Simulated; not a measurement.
# What PBE and CCSD(T) cost for C8La

C8La has 9 atoms, and is taken here as neutral and with spin multiplicity 2. A run at the CCSD(T)/def2-SVP level (144 basis functions) needed 3.1 min, on 4 threads of an Arm Neoverse V2, building on an earlier run. Every run below took under five minutes.

Neighbour distances: La–C 2.48 to 3.13 Å, C–C 1.24 to 1.36 Å. Single points, run with an electronic-structure code. Settings: unrestricted; no search from other starts; core potential; started from an earlier run. Each one ran with 4 threads of an Arm Neoverse V2.

| Method | Basis | Energy (hartree) | Correlation energy (hartree) | Dipole (D) | Wall time | Notes |
| --- | --- | --- | --- | --- | --- | --- |
| PBE-D4 | def2-TZVP (288 functions) | −335.88958 | – | – | 9.0 s |  |
| r²SCAN-D4 | def2-TZVP (288 functions) | −336.07435 | – | 4.64 | 45 s | also forces |
| HSE06-D4 | def2-TZVP (288 functions) | −335.83492 | – | – | 30 s |  |
| PBE0-D4 | def2-TZVP (288 functions) | −335.85114 | – | – | 30 s |  |
| MP2 | def2-TZVP (288 functions) | −335.13206 | −1.20263 | – | 15 s | 8 frozen orbitals |
| RPA@PBE | def2-TZVP (288 functions) | −335.89259 | −2.11257 | – | 17 s | 8 frozen orbitals |
| CCSD(T) | def2-SVP (144 functions) | −334.74593 | −1.15927 | – | 3.1 min | 8 frozen orbitals |

No ratio to PBE-D4/def2-TZVP is drawn for the higher levels, because of different settings or a start from an earlier run. ⟨S²⟩ of the unrestricted determinant reaches 3.13, against 0.75 for a pure spin state. The T1 diagnostic reaches 0.075, so coupled cluster is less dependable here than usual.

The CCSD(T)/def2-SVP run was launched with `dft run in.yaml --threads 4 --pin off --events-out ev --progress --plain --max-ram 4787MiB`.

Times are wall-clock times, each measured once on a host shared with other jobs, which makes it rough. The program was a development build of December 2026, and later builds may differ in speed. Results belong to these settings; their convergence is not shown here.
